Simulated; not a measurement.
# CH3Si3: results and run times by method

CH3Si3 (SMILES [Si]=[Si]=[C-][SiH3]) has 7 atoms, and is taken here with a charge of −1 and with spin multiplicity 1. A run at the r²SCAN-D4/def2-SVPD level (116 basis functions) needed 5.1 s, on 2 threads of an Arm Neoverse N1. Every run below took under ten seconds.

Neighbour distances: Si–Si 2.16 Å, Si–C 1.74 to 1.80 Å, Si–H 1.53 to 1.54 Å. Single points, computed with an electronic-structure code. Each run used 2 threads of an Arm Neoverse N1.
- r²SCAN-D4 (def2-SVPD, 116 functions; no search from other starts): 5.1 s; energy −907.87005 hartree
- HF (STO-3G, 35 functions): 0.60 s; energy −895.46834 hartree

No ratio is drawn from the two times, since the runs differ in settings.

The r²SCAN-D4/def2-SVPD run was launched with `dft run input.yaml --threads 2 --pin off --max-ram 4350MiB --events-out events.jsonl --progress --plain --runs-dir runs`.

Times are wall-clock times, each measured once on a host shared with other jobs, which makes it rough. The program was a development build of December 2026, and later builds may differ in speed. Unless noted, its times include a search for a lower state from other starts. Results belong to these settings; their convergence is not shown here.
